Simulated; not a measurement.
# How long does CCSD(T) take for Si2Te4?

Si2Te4 has 6 atoms, and is taken here as neutral and with spin multiplicity 1. A run at the CCSD(T)/def2-SVP level (140 basis functions) needed 50 s, on 4 threads of an Arm Neoverse V2, building on an earlier run.

Neighbour distances: Te–Te 2.84 Å, Si–Te 2.49 to 2.56 Å. Single points, run with an electronic-structure code. Settings: core potential. Hardware for each run: 4 threads of an Arm Neoverse V2.

| Method | Basis | Energy (hartree) | Correlation energy (hartree) | HOMO–LUMO gap (eV) | Dipole (D) | Wall time | Notes |
| --- | --- | --- | --- | --- | --- | --- | --- |
| PBE-D4 | def2-TZVP (274 functions) | −1650.97625 | – | 1.36 | – | 4.5 s | no search from other starts; started from an earlier run |
| revPBE-D4 | def2-TZVP (274 functions) | −1651.36181 | – | 1.38 | – | 4.3 s | no search from other starts; started from an earlier run |
| B97M-V | def2-TZVP (274 functions) | −1651.05958 | – | 1.71 | – | 22 s | no search from other starts; started from an earlier run |
| r²SCAN-D4 | def2-TZVP (274 functions) | −1651.63361 | – | 1.58 | 0.68 | 12 s | no search from other starts; started from an earlier run; also forces |
| LC-ωPBE | def2-TZVP (274 functions) | −1651.15805 | – | 7.14 | – | 8.0 s | no search from other starts; started from an earlier run |
| PBE0-D4 | def2-TZVP (274 functions) | −1651.08569 | – | 2.92 | – | 12 s | no search from other starts; started from an earlier run |
| PBE0-DH | def2-SVPD (188 functions) | −1650.38408 | – | – | – | 50 s | 26 frozen orbitals; unrestricted; density fitting; also forces |
| MP2 | def2-TZVP (274 functions) | −1648.07417 | −2.05405 | – | – | 15 s | 26 frozen orbitals; no search from other starts; started from an earlier run |
| RPA@PBE | def2-TZVP (274 functions) | −1648.57812 | −2.64403 | – | – | 19 s | 26 frozen orbitals; no search from other starts; started from an earlier run |
| CCSD(T) | def2-SVP (140 functions) | −1646.47124 | −0.69944 | – | – | 50 s | 26 frozen orbitals; no search from other starts; started from an earlier run |

No ratio to PBE-D4/def2-TZVP is drawn for the higher levels, because of different settings or a start from an earlier run.

The CCSD(T)/def2-SVP run was launched with `dft run in.yaml --threads 4 --pin off --events-out ev --progress --plain --max-ram 4787MiB`.

Times are wall-clock times, each measured once on a shared host, where other jobs can slow it. The times of the program are those of a development build of December 2026. Unless noted, its times include a search for a lower state from other starts. Results belong to these settings; their convergence is not shown here.
